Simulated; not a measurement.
# Timings for Zr24N31: PBEsol and PBE0

The system is a supercell of composition Zr24N31 with a charge of +3 per cell. A run at the PBE0 level (55 atoms, 1×1×1 shifted k mesh) finished in 30 s, on one NVIDIA H100 GPU and 2 threads of an AMD EPYC 7R13 (Zen 3), building on an earlier run. Every run below took under a minute.

Cell: 55 atoms, edges of 9.660, 6.533 and 10.770 Å, angles of 90°, 12.36 Å³ per atom. Single points with forces, run with an electronic-structure code. Settings: plane waves to 420 eV with PAW (an earlier set); a 1×1×1 shifted k mesh; no spin polarisation. Each one ran with one NVIDIA H100 GPU and 2 threads of an AMD EPYC 7R13 (Zen 3).
- PBEsol: 9.4 s; gap 0.07 eV, largest force 2.835 eV/Å
- PBE0 (started from an earlier run): 30 s; gap 0.97 eV, largest force 3.518 eV/Å

No ratio is drawn from the two times, since the runs differ in settings. The gap is 0.90 eV wider with PBE0 than with PBEsol. At one k point in this cell, the results of PBE0 may be off. The forces show that the atoms are well away from equilibrium.

Times are wall-clock times, each measured once on a shared host, where other jobs can slow it. Other jobs may have used the GPU too. The times of the program are those of a development build of December 2026. Gaps lie between the cell's highest filled and lowest empty level on the k mesh. The 1×1×1 mesh is coarse, and a denser one would cost more. The results hold for the settings shown, and need not be converged.
